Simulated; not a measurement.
# The cost of calculations on PO2

PO2 has 3 atoms, and is taken here as neutral and with spin multiplicity 2. A run at the CCSDT(Q)/cc-pVDZ level (46 basis functions) finished in 2.6 min, on 1 thread of an Arm Neoverse V1.

Neighbour distances: P–O 1.72 Å, O–O 1.33 Å. Single points, run with an electronic-structure code. Settings: cc-pVDZ (46 functions); unrestricted. Each one ran with 1 thread of an Arm Neoverse V1.

| Method | Energy (hartree) | Correlation energy (hartree) | Wall time | Notes |
| --- | --- | --- | --- | --- |
| PBE | −491.32448 | – | 8.5 s |  |
| B97M-V | −491.48202 | – | 26 s |  |
| r²SCAN | −491.52435 | – | 16 s |  |
| HF | −490.31380 | – | 3.0 s |  |
| B3LYP | −491.63284 | – | 6.0 s |  |
| PBE0 | −491.33124 | – | 6.0 s |  |
| ωB97M-V | −491.55496 | – | 25 s |  |
| B2PLYP | −491.36110 | – | 11 s | 7 frozen orbitals |
| RPA@PBE | −490.95637 | −0.73734 | 10 s | 7 frozen orbitals |
| CCSD(T) | −490.77267 | −0.45887 | 24 s | 7 frozen orbitals |
| CCSDT(Q) | −490.77971 | −0.46591 | 2.6 min | 7 frozen orbitals |

No ratio to PBE is drawn for the higher levels, because of searches for a lower state. ⟨S²⟩ of the unrestricted determinant reaches 1.76, against 0.75 for a pure spin state. CCSDT(Q) lies 7.04 millihartree below CCSD(T). The T1 diagnostic reaches 0.062, so coupled cluster is less dependable here than usual.

The CCSDT(Q) run was launched with `dft run in.yaml --threads 1 --pin off --events-out ev --progress --plain --max-ram 2393MiB`.

Times are wall-clock times, each measured once on a shared host, where other jobs can slow it. The program was a development build of December 2026, and later builds may differ in speed. Unless noted, its times include a search for a lower state from other starts. The results hold for the settings shown, and need not be converged.
